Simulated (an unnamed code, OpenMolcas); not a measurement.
# SbNH4O: results and run times by method

SbNH4O (SMILES [NH2][SbH][OH]) has 7 atoms, and is taken here as neutral and with spin multiplicity 1. A run at the CCSD(T)/def2-TZVPP level (168 basis functions) needed 71 s in the unnamed code, on 2 threads of an Arm Neoverse V1.

Neighbour distances include: Sb–O 1.97 Å, Sb–N 2.01 Å, Sb–H 1.71 Å, O–H 0.96 Å. Single points, run with the unnamed code. Settings: core potential. Each run used 2 threads of an Arm Neoverse V1.

| Method | Basis | Energy (hartree) | Correlation energy (hartree) | HOMO–LUMO gap (eV) | Dipole (D) | Wall time | Notes |
| --- | --- | --- | --- | --- | --- | --- | --- |
| LDA | def2-TZVPP (168 functions) | −371.33382 | – | 4.54 | – | 1.1 s |  |
| BLYP-D4 | def2-TZVPP (168 functions) | −372.63932 | – | 4.49 | – | 1.8 s |  |
| B97M-V | def2-TZVPP (168 functions) | −372.67515 | – | 4.99 | – | 8.0 s |  |
| r²SCAN-D4 | def2-TZVPP (168 functions) | −372.73488 | – | 5.09 | 2.13 | 4.3 s | also forces |
| BHLYP-D4 | def2-TZVPP (168 functions) | −372.57197 | – | 8.35 | – | 2.5 s |  |
| HSE06-D4 | def2-TZVPP (168 functions) | −372.56193 | – | 5.78 | – | 2.7 s |  |
| PBE0-D4 | def2-TZVPP (168 functions) | −372.57034 | – | 6.54 | – | 2.4 s |  |
| PBE-QIDH | def2-TZVPP (168 functions) | −372.34944 | – | – | – | 4.8 s | 6 frozen orbitals |
| MP2 | def2-QZVPP (316 functions) | −372.07035 | −1.09240 | – | – | 17 s | 6 frozen orbitals |
| RPA@PBE | def2-TZVPP (168 functions) | −372.13848 | −1.21720 | – | – | 5.5 s | 6 frozen orbitals |
| CCSD(T) | def2-TZVPP (168 functions) | −371.81686 | −0.84925 | – | – | 71 s | 6 frozen orbitals |

At the same numerical settings on the same kind of machine, PBE-QIDH/def2-TZVPP took about 4.4 times as long as LDA/def2-TZVPP, RPA@PBE/def2-TZVPP about 5.0 times and CCSD(T)/def2-TZVPP about 64 times. No ratio to LDA/def2-TZVPP is drawn for r²SCAN-D4/def2-TZVPP or MP2/def2-QZVPP, since the runs differ in settings.

Another geometry was used too. Neighbour distances include: Sb–O 1.99 Å, Sb–N 2.00 Å, Sb–H 1.71 Å, O–H 0.95 Å. Single points, run with OpenMolcas 26.06. Each run used 1 thread of an Arm Neoverse V1.

| Method | Basis | Energy (hartree) | Correlation energy (hartree) | HOMO–LUMO gap (eV) | Dipole (D) | Notes |
| --- | --- | --- | --- | --- | --- | --- |
| PBE | 3-21G (57 functions) | −6419.17321 | – | 4.08 | 1.52 | also forces |
| HF | 3-21G (57 functions) | −6416.56756 | – | 12.28 | 2.20 | also forces |
| TPSSh | 3-21G (57 functions) | −6419.60130 | – | 5.21 | 1.65 | also forces |
| MP2 | def2-TZVP (136 functions) | −371.76442 | −0.80273 | – | – | 6 frozen orbitals; core potential |

The CCSD(T)/def2-TZVPP run was launched with `dft run in.yaml --threads 2 --pin off --events-out ev --progress --plain --max-ram 4352MiB`.

Each time is the wall time of a single run on a host shared with other jobs, which makes it rough. The unnamed code was a development build of December 2026, and later builds may differ in speed. Unless noted, its times include a search for a lower state from other starts. The results hold for the settings shown, and need not be converged.
